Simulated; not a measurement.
# What HF and r²SCAN cost for C6H6GeO

C6H6GeO (SMILES CC#CC1=[CH][GeH2][C]1=O) has 14 atoms, and is taken here as neutral and with spin multiplicity 1. A run at the r²SCAN-D4/def2-SVP level (160 basis functions) finished in 2.2 s, on 4 threads of an Arm Neoverse V2. Every run below took under ten seconds.

Neighbour distances include: Ge–C 1.97 to 2.06 Å, C–O 1.19 Å, C–C 1.21 to 1.48 Å, Ge–H 1.52 Å. Single points, computed with an electronic-structure code. Each one ran with 4 threads of an Arm Neoverse V2.
- r²SCAN-D4 (def2-SVP, 160 functions; no search from other starts): 2.2 s; energy −2383.68988 hartree
- HF (STO-3G, 59 functions): 0.28 s; energy −2353.38244 hartree

No ratio is drawn from the two times, since the runs differ in settings.

The r²SCAN-D4/def2-SVP run was launched with `dft run input.yaml --threads 4 --pin off --max-ram 7830MiB --events-out events.jsonl --progress --plain --runs-dir runs`.

Each time is the wall time of a single run on a shared host, where other jobs can slow it. The times of the program are those of a development build of December 2026. Unless noted, its times include a search for a lower state from other starts. The results hold for the settings shown, and need not be converged.
